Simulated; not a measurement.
# CHFSi2 at 4 levels of theory: results, times and hardware

CHFSi2 (SMILES F[Si]1C=[Si-]1) has 5 atoms, and is taken here with a charge of −1 and with spin multiplicity 2. A run at the CCSD(T)/def2-SVPD level (99 basis functions) finished in 11 s, on 2 threads of an Intel Xeon 6975P-C (Granite Rapids).

Neighbour distances: Si–Si 2.66 Å, Si–F 1.74 Å, Si–C 1.78 to 1.83 Å, C–H 1.10 Å. Single points, computed with an electronic-structure code. Settings: unrestricted. Each run used 2 threads of an Intel Xeon 6975P-C (Granite Rapids).
- PBE0 (def2-TZVPD, 172 functions; also forces): 3.9 s; energy −717.23826 hartree
- MP2 (def2-TZVPPD, 190 functions; 12 frozen orbitals): 6.6 s; energy −716.43565 hartree, correlation energy −0.61873 hartree
- CCSD(T) (def2-SVPD, 99 functions; 12 frozen orbitals): 11 s; energy −716.01794 hartree, correlation energy −0.56487 hartree

No ratio to PBE0/def2-TZVPD is drawn for MP2/def2-TZVPPD or CCSD(T)/def2-SVPD, since the runs differ in settings. ⟨S²⟩ of the unrestricted determinant reaches 0.94, against 0.75 for a pure spin state.

Another geometry was used too. Neighbour distances: Si–Si 2.36 Å, Si–F 2.01 Å, Si–C 1.80 to 1.84 Å, C–H 1.10 Å. Single point, computed with an electronic-structure code. Settings: def2-SVPD (99 functions); unrestricted; no search from other starts. r²SCAN-D4 took 1.6 s on 2 threads of an Intel Xeon 6975P-C (Granite Rapids). Result: energy −717.13527 hartree.

The CCSD(T)/def2-SVPD run was launched with `dft run input.yaml --threads 2 --pin off --max-ram 4350MiB --events-out events.jsonl --progress --plain --runs-dir runs`.

Times are wall-clock times, each measured once on a shared host, where other jobs can slow it. The times of the program are those of a development build of December 2026. Unless noted, its times include a search for a lower state from other starts. The results hold for the settings shown, and need not be converged.
